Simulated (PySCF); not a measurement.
# How long does PBE0 take for C3H6CuO2?

C3H6CuO2 has 12 atoms, and is taken here with a charge of +1 and with spin multiplicity 1. A run at the PBE0-D3(BJ)/def2-TZVP level (236 basis functions) took 18 s in PySCF, on 1 thread of an Arm Neoverse V2.

Neighbour distances: Cu–O 1.91 Å, C–O 1.36 to 1.47 Å, C–C 1.53 Å, C–H 1.10 to 1.11 Å. Single points, run with PySCF 2.14.0 (with in-house routines). Settings: def2-TZVP (236 functions); density fitting. Hardware for each run: 1 thread of an Arm Neoverse V2.
- BHandHLYP: 17 s; energy −1908.52941 hartree, HOMO–LUMO gap 7.14 eV
- PBE0-D3(BJ): 18 s; energy −1908.19310 hartree, HOMO–LUMO gap 4.75 eV
- ωB97X-D3(BJ): 23 s; energy −1908.78521 hartree, HOMO–LUMO gap 9.37 eV

Each time is the wall time of a single run on a host shared with other jobs, which makes it rough. Results belong to these settings; their convergence is not shown here.
